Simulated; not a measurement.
# The cost of calculations on AlGeSiH2

AlGeSiH2 (SMILES [AlH][Si]#[GeH]) has 5 atoms, and is taken here as neutral and with spin multiplicity 2. A run at the r²SCAN-D4/def2-SVP level (78 basis functions) took 4.8 s, on 1 thread of an Intel Xeon Platinum 8488C (Sapphire Rapids).

Neighbour distances: Ge–Si 2.41 Å, Al–Si 2.36 Å, Ge–H 1.67 Å, Al–H 1.66 Å. Single points, computed with an electronic-structure code. Settings: unrestricted. Each one ran with 1 thread of an Intel Xeon Platinum 8488C (Sapphire Rapids).

| Method | Basis | Energy (hartree) | Wall time | Notes |
| --- | --- | --- | --- | --- |
| r²SCAN-D4 | def2-SVP (78 functions) | −2609.53328 | 4.8 s | no search from other starts |
| HF | STO-3G (38 functions) | −2577.32226 | 1.5 s |  |

No cost ratio is given, since the runs differ in settings. ⟨S²⟩ of the unrestricted determinant reaches 1.06, against 0.75 for a pure spin state.

The r²SCAN-D4/def2-SVP run was launched with `dft run input.yaml --threads 1 --pin off --max-ram 2610MiB --events-out events.jsonl --progress --plain --runs-dir runs`.

Times are wall-clock times, each measured once on a shared host, where other jobs can slow it. The program was a development build of December 2026, and later builds may differ in speed. Unless noted, its times include a search for a lower state from other starts. Results belong to these settings; their convergence is not shown here.
